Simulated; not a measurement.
# Timings for C5H4S: HF and r²SCAN

C5H4S (SMILES CC#CC=C=S) has 10 atoms, and is taken here as neutral and with spin multiplicity 1. A run at the r²SCAN-D4/def2-SVP level (108 basis functions) finished in 1.8 s, on 2 threads of an Arm Neoverse V1. Every run below took under ten seconds.

Neighbour distances: C–S 1.56 Å, C–C 1.20 to 1.44 Å, C–H 1.08 to 1.09 Å. Single points, computed with an electronic-structure code. Hardware for each run: 2 threads of an Arm Neoverse V1.
- r²SCAN-D4 (def2-SVP, 108 functions; no search from other starts): 1.8 s; energy −590.61076 hartree
- HF (STO-3G, 38 functions): 0.18 s; energy −582.36715 hartree

No cost ratio is given, since the runs differ in settings.

The r²SCAN-D4/def2-SVP run was launched with `dft run input.yaml --threads 2 --pin off --max-ram 4350MiB --events-out events.jsonl --progress --plain --runs-dir runs`.

Each time is the wall time of a single run on a host shared with other jobs, which makes it rough. The program was a development build of December 2026, and later builds may differ in speed. Unless noted, its times include a search for a lower state from other starts. The results hold for the settings shown, and need not be converged.
